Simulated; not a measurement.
CH6AlClN2 at 2 levels of theory: results, times and hardware

CH6AlClN2 has 11 atoms, and is taken here as neutral and with spin multiplicity 3, which need not be its ground state. A run at the B2PLYP/def2-TZVPD level (254 basis functions) took 44 s, on 4 threads of an Arm Neoverse V1. Every run below took under a minute.

Neighbour distances include: Al–Cl 2.12 Å, Al–N 1.77 to 2.00 Å, Al–C 1.93 Å, C–N 1.54 Å. Single points, run with an electronic-structure code. Settings: unrestricted. Each one ran with 4 threads of an Arm Neoverse V1.

Method  Basis                       Energy (hartree)  Dipole (D)  Wall time  Notes
PBE0    def2-TZVP (203 functions)   −853.40446        4.02        21 s       also forces
B2PLYP  def2-TZVPD (254 functions)  −853.47790        –           44 s       13 frozen orbitals

No cost ratio is given, since the runs differ in settings.

The B2PLYP/def2-TZVPD run was launched with:
    dft run in.yaml --threads 4 --pin off --events-out ev --progress --plain --max-ram 10444MiB

Each time is the wall time of a single run on a host shared with other jobs, which makes it rough. The program was a development build of December 2026, and later builds may differ in speed. Unless noted, its times include a search for a lower state from other starts. Results belong to these settings; their convergence is not shown here.
